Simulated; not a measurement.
# The cost of calculations on C3H6BeLi

C3H6BeLi has 11 atoms, and is taken here as neutral and with spin multiplicity 2. A run at the r²SCAN-D4/def2-SVP level (90 basis functions) finished in 3.3 s, on 2 threads of an Arm Neoverse V1.

Neighbour distances include: C–C 1.41 to 1.46 Å, Be–C 1.74 to 1.79 Å, Li–C 2.10 to 2.45 Å, C–H 1.08 to 1.13 Å. Single points, computed with an electronic-structure code. Settings: unrestricted. Each run used 2 threads of an Arm Neoverse V1.
- r²SCAN-D4 (def2-SVP, 90 functions; no search from other starts): 3.3 s; energy −139.92392 hartree
- HF (STO-3G, 31 functions): 0.28 s; energy −137.38044 hartree

No cost ratio is given, since the runs differ in settings.

The r²SCAN-D4/def2-SVP run was launched with `dft run input.yaml --threads 2 --pin off --max-ram 4350MiB --events-out events.jsonl --progress --plain --runs-dir runs`.

Times are wall-clock times, each measured once on a shared host, where other jobs can slow it. The program was a development build of December 2026, and later builds may differ in speed. Unless noted, its times include a search for a lower state from other starts. Results belong to these settings; their convergence is not shown here.
